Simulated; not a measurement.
# What PBE and CCSD(T) cost for Si2H4O2

Si2H4O2 has 8 atoms, and is taken here with a charge of +1 and with spin multiplicity 2. A run at the CCSD(T)/def2-QZVPP level (374 basis functions) finished in 43 s, on one NVIDIA H100 GPU and 2 threads of an AMD EPYC 7R13 (Zen 3). Every run below took under a minute.

Neighbour distances: Si–O 1.64 to 1.66 Å, Si–H 1.48 to 1.49 Å, O–H 0.96 Å. Single points, run with an electronic-structure code. Settings: unrestricted.

| Method | Basis | Energy (hartree) | Correlation energy (hartree) | Wall time | Hardware | Notes |
| --- | --- | --- | --- | --- | --- | --- |
| PBE-D4 | def2-TZVPP (202 functions) | −731.23192 | – | 5.5 s | 2 threads, AMD EPYC 7R13 (Zen 3) |  |
| r²SCAN-D4 | def2-TZVPP (202 functions) | −731.56223 | – | 9.0 s | 2 threads, AMD EPYC 7R13 (Zen 3) |  |
| B3LYP-D4 | def2-TZVPP (202 functions) | −731.73865 | – | 7.0 s | 2 threads, AMD EPYC 7R13 (Zen 3) |  |
| PBE0-D4 | def2-TZVPP (202 functions) | −731.27893 | – | 5.5 s | 2 threads, AMD EPYC 7R13 (Zen 3) |  |
| ωB97M-V | def2-TZVPP (202 functions) | −731.59695 | – | 15 s | 2 threads, AMD EPYC 7R13 (Zen 3) |  |
| B2PLYP | def2-TZVPP (202 functions) | −731.35257 | – | 12 s | 2 threads, AMD EPYC 7R13 (Zen 3) | 12 frozen orbitals |
| CCSD(T) | def2-TZVPP (202 functions) | −730.53464 | −0.72252 | 4.6 s | 1 × NVIDIA H100 + 2 threads, AMD EPYC 7R13 (Zen 3) | 12 frozen orbitals |
| CCSD(T) | def2-QZVPP (374 functions) | −730.61067 | −0.77248 | 43 s | 1 × NVIDIA H100 + 2 threads, AMD EPYC 7R13 (Zen 3) | 12 frozen orbitals |

No ratio to PBE-D4/def2-TZVPP is drawn for the higher levels, because of different hardware or settings or searches for a lower state.

The CCSD(T)/def2-QZVPP run was launched with `dft run in.yaml --threads 2 --pin off --events-out ev --progress --plain --max-ram 22528MiB --backend cuda --devices 0, --max-vram 18GiB`.

Each time is the wall time of a single run on a host shared with other jobs, which makes it rough. Other jobs may have used the GPU too. The times of the program are those of a development build of December 2026. Unless noted, its times include a search for a lower state from other starts. Results belong to these settings; their convergence is not shown here.
